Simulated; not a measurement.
How long does CCSD(T) take for CH4FNSSi?

CH4FNSSi has 9 atoms, and is taken here as neutral and with spin multiplicity 1. A run at the CCSD(T)/def2-TZVPP level (233 basis functions) needed 52 s, on 4 threads of an Intel Xeon at 2.8 GHz. Every run below took under a minute.

Neighbour distances include: Si–F 1.62 Å, C–S 1.83 Å, Si–N 1.71 Å, C–N 1.43 Å. Single points, computed with an electronic-structure code. Each one ran with 4 threads of an Intel Xeon at 2.8 GHz.

Method        Basis                       Energy (hartree)  Correlation energy (hartree)  HOMO–LUMO gap (eV)  Dipole (D)  Wall time  Notes
BLYP-D4       def2-TZVPP (233 functions)  −882.93151        –                             3.69                –           1.5 s
revPBE-D4     def2-TZVPP (233 functions)  −882.78278        –                             3.72                –           1.5 s
B97M-V        def2-TZVPP (233 functions)  −882.73516        –                             4.16                –           5.5 s
r²SCAN-D4     def2-TZVPP (233 functions)  −882.80650        –                             4.06                2.60        3.0 s      also forces
CAM-B3LYP-D4  def2-TZVPP (233 functions)  −882.91470        –                             8.18                –           2.4 s
HSE06-D4      def2-TZVPP (233 functions)  −882.47176        –                             4.97                –           2.3 s
PBE0-D4       def2-TZVPP (233 functions)  −882.49503        –                             5.75                –           2.1 s
B2PLYP        def2-TZVPP (233 functions)  −882.58115        –                             –                   –           3.8 s      13 frozen orbitals
MP2           def2-QZVPP (431 functions)  −881.72361        −0.98085                      –                   –           13 s       13 frozen orbitals
RPA@PBE       def2-TZVPP (233 functions)  −882.11424        −1.46444                      –                   –           3.1 s      13 frozen orbitals
CCSD(T)       def2-TZVPP (233 functions)  −881.69807        −0.98521                      –                   –           52 s       13 frozen orbitals

With matching settings and hardware, B2PLYP/def2-TZVPP took about 2.5 times as long as BLYP-D4/def2-TZVPP, RPA@PBE/def2-TZVPP about 2.1 times and CCSD(T)/def2-TZVPP about 34 times. No ratio to BLYP-D4/def2-TZVPP is drawn for r²SCAN-D4/def2-TZVPP or MP2/def2-QZVPP, since the runs differ in settings.

The CCSD(T)/def2-TZVPP run was launched with:
    dft run in.yaml --threads 4 --pin off --events-out ev --progress --plain --max-ram 10444MiB

Each time is the wall time of a single run on a shared host, where other jobs can slow it. The program was a development build of December 2026, and later builds may differ in speed. Unless noted, its times include a search for a lower state from other starts. Results belong to these settings; their convergence is not shown here.
